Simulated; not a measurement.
# What PBE and HSE06 cost for GeSi17N23

The system is a supercell of composition GeSi17N23. A run at the HSE06 level (41 atoms, 1×1×1 shifted k mesh) needed 47 s, on 8 threads of an Intel Xeon Platinum 8375C (Ice Lake). Every run below took under a minute.

Cell: 41 atoms, edges of 7.663, 7.663 and 8.778 Å, angles of 90°, 90° and 120°, 10.89 Å³ per atom. Single points with forces, computed with an electronic-structure code. Settings: spin-polarised; total moment held. Each run used 8 threads of an Intel Xeon Platinum 8375C (Ice Lake).
- PBE (plane waves to 420 eV with PAW (an earlier set); 2×2×2 shifted mesh): 9.8 s; gap 0.63 eV, largest force 0.408 eV/Å, net moment 1.00 μB
- r²SCAN (plane waves to 500 eV with PAW (an earlier set); 1×1×1 shifted mesh): 7.9 s; gap 1.26 eV, largest force 0.330 eV/Å, net moment 1.00 μB
- HSE06 (plane waves to 420 eV with PAW (an earlier set); 1×1×1 shifted mesh): 47 s; gap 1.96 eV, largest force 0.399 eV/Å, net moment 1.00 μB

No ratio to PBE is drawn for r²SCAN or HSE06, since the runs differ in settings.

The HSE06 run was launched with `dft run input.yaml --threads 8 --pin off --max-ram 18841MiB --backend cpu --events-out ev --progress --plain --runs-dir out`.

Each time is the wall time of a single run on a host shared with other jobs, which makes it rough. The times of the program are those of a development build of December 2026. With spin, its times can include a search for a lower state. Gaps lie between the cell's highest filled and lowest empty level on the k mesh. The 1×1×1 mesh is coarse, and a denser one would cost more. The results hold for the settings shown, and need not be converged.
